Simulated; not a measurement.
# Timings for BaZrO2: PBE and r²SCAN

The system is a crystal of composition BaZrO2. A run at the r²SCAN level (4 atoms, 12×12×12 k mesh) finished in 2.2 min, on 1 thread of an Arm Neoverse V1. Every run below took under five minutes.

Cell: 4 atoms, space group P4/mmm, edges of 4.255, 4.255 and 3.948 Å, angles of 90°, 17.87 Å³ per atom. Single points with forces, stress, bands on a path, DOS, Bader charges and populations, computed with an electronic-structure code. Settings: a 12×12×12 k mesh; no spin polarisation. Each one ran with 1 thread of an Arm Neoverse V1.

| Method | Basis | Gap (eV) | Pressure (GPa) | Wall time | Notes |
| --- | --- | --- | --- | --- | --- |
| PBE | PAW, 420 eV | none | 0.0 | 71 s |  |
| r²SCAN | PAW, 500 eV | none | −1.4 | 2.2 min | also fields on a grid |

No cost ratio is given, since the runs differ in settings.

The r²SCAN run was launched with `dft run input.yaml --threads 1 --pin off --max-ram 2560MiB --backend cpu --events-out ev --progress --plain --runs-dir out`.

Each time is the wall time of a single run on a shared host, where other jobs can slow it. The program was a development build of December 2026, and later builds may differ in speed. The results hold for the settings shown, and need not be converged.
